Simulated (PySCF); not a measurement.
# What KT3 and PBE0 cost for C2H2N2O

C2H2N2O (SMILES N#CC(N)=O) has 7 atoms, and is taken here as neutral and with spin multiplicity 1. An NMR calculation at the PBE0/pcSseg-2 level (208 basis functions) took 11 s in PySCF, on 1 thread of an AMD EPYC 9R45 (Zen 5). Every run below took under a minute.

Neighbour distances: C–O 1.20 Å, C–N 1.15 to 1.35 Å, C–C 1.48 Å, N–H 1.00 to 1.01 Å. NMR calculations, computed with PySCF 2.14.0 (with in-house routines). Settings: pcSseg-2 (208 functions); density fitting. Hardware for each run: 1 thread of an AMD EPYC 9R45 (Zen 5).
- KT3: 14 s; mean C shielding 60.4 ppm, mean H shielding 26.47 ppm, HOMO–LUMO gap 4.68 eV
- B97-2: 8.6 s; mean C shielding 52.8 ppm, mean H shielding 26.43 ppm, HOMO–LUMO gap 6.77 eV
- PBE0 (also field gradients and fields on a grid): 11 s; mean C shielding 50.8 ppm, mean H shielding 26.30 ppm, HOMO–LUMO gap 7.14 eV
- ωB97X-D: 12 s; mean C shielding 49.3 ppm, mean H shielding 26.43 ppm, HOMO–LUMO gap 10.91 eV

At the same numerical settings on the same kind of machine, ωB97X-D took about 0.84 times as long as KT3. A ratio under one can come from fewer iterations or a quieter host. No ratio to KT3 is drawn for PBE0, since the runs differ in settings.

Each time is the wall time of a single run on a shared host, where other jobs can slow it. Results belong to these settings; their convergence is not shown here.
